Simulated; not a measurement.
# The cost of calculations on InGeSiHCl

InGeSiHCl (SMILES [Si]1[Cl]->[In][GeH]1) has 5 atoms, and is taken here as neutral and with spin multiplicity 2. A run at the CCSD(T)/def2-SVP level (99 basis functions) needed 24 s, on 2 threads of an Intel Xeon 6975P-C (Granite Rapids). Every run below took under a minute.

Neighbour distances include: In–Ge 2.85 Å, In–Cl 2.85 Å, Ge–Si 2.29 Å, Si–Cl 2.21 Å. Single points, run with an electronic-structure code. Settings: unrestricted; core potential. Hardware for each run: 2 threads of an Intel Xeon 6975P-C (Granite Rapids).
- MP2 (def2-TZVPP, 196 functions; 23 frozen orbitals): 34 s; energy −3014.42318 hartree, correlation energy −0.79306 hartree
- CCSD(T) (def2-SVP, 99 functions; 23 frozen orbitals): 24 s; energy −3013.66008 hartree, correlation energy −0.55775 hartree

No cost ratio is given, since the runs differ in settings. ⟨S²⟩ of the unrestricted determinant reaches 1.22, against 0.75 for a pure spin state.

Another geometry was used too. Neighbour distances include: In–Ge 2.90 Å, In–Cl 2.55 Å, Ge–Si 2.42 Å, Si–Cl 2.61 Å. Single point, computed with an electronic-structure code. Settings: def2-SVP (99 functions); unrestricted; no search from other starts; core potential. r²SCAN-D4 took 2.8 s on 2 threads of an Intel Xeon 6975P-C (Granite Rapids). Result: energy −3016.95240 hartree.

The CCSD(T)/def2-SVP run was launched with `dft run input.yaml --threads 2 --pin off --max-ram 4350MiB --events-out events.jsonl --progress --plain --runs-dir runs`.

Times are wall-clock times, each measured once on a shared host, where other jobs can slow it. The program was a development build of December 2026, and later builds may differ in speed. Unless noted, its times include a search for a lower state from other starts. The results hold for the settings shown, and need not be converged.
